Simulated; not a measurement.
# How long does PBE0 take for C3H9Si?

C3H9Si has 13 atoms, and is taken here with a charge of −1 and with spin multiplicity 3, which need not be its ground state. A run at the PBE0-D4/def2-TZVPD level (235 basis functions) took 20 s, on 4 threads of an Arm Neoverse V1. Every run below took under a minute.

Neighbour distances: Si–C 1.96 Å, C–H 1.10 to 1.11 Å. Single points, computed with an electronic-structure code. Settings: def2-TZVPD (235 functions); unrestricted; no search from other starts. Hardware for each run: 4 threads of an Arm Neoverse V1.

| Method | Energy (hartree) | Wall time | Notes |
| --- | --- | --- | --- |
| PBE-D4 | −408.87796 | 13 s | started from an earlier run |
| r²SCAN-D4 | −409.08692 | 32 s | started from an earlier run |
| PBE0-D4 | −408.92294 | 20 s |  |

No ratio to PBE-D4 is drawn for r²SCAN-D4 or PBE0-D4, because of different settings or a start from an earlier run. The highest filled level lies above zero in at least one run, where the extra charge is then held only by the finite basis.

The PBE0-D4 run was launched with `dft run in.yaml --threads 4 --pin off --events-out ev --progress --plain --max-ram 3916MiB`.

Each time is the wall time of a single run on a host shared with other jobs, which makes it rough. The program was a development build of December 2026, and later builds may differ in speed. Results belong to these settings; their convergence is not shown here.
